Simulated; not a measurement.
# Timings for KSr3: PBE and r²SCAN

The system is a crystal of composition KSr3. A relaxation of cell and atoms at the r²SCAN level (4 atoms, 12×12×12 k mesh) took 15 min, on 1 thread of an Intel Xeon Platinum 8259CL (Cascade Lake).

Starting cell: 4 atoms, space group I4/mmm, edges of 7.657 Å, angles of 133.4°, 133.4° and 68.1°, 58.26 Å³ per atom. Relaxations of cell and atoms, run with an electronic-structure code. Settings: a 12×12×12 k mesh; no spin polarisation.
- PBE (plane waves to 420 eV with PAW; also fields on a grid): 2.9 min on 1 thread of an Intel Xeon Platinum 8488C (Sapphire Rapids); relaxed volume 58.11 Å³/atom, no gap
- r²SCAN (plane waves to 500 eV with PAW): 15 min on 1 thread of an Intel Xeon Platinum 8259CL (Cascade Lake); relaxed volume 60.13 Å³/atom, no gap

No cost ratio is given, since the runs differ in hardware and settings.

The r²SCAN run was launched with `dft run input.yaml --threads 1 --pin off --max-ram 2560MiB --backend cpu --events-out ev --progress --plain --runs-dir out`.

Each time is the wall time of a single run on a shared host, where other jobs can slow it. The program was a development build of December 2026, and later builds may differ in speed. Results belong to these settings; their convergence is not shown here.
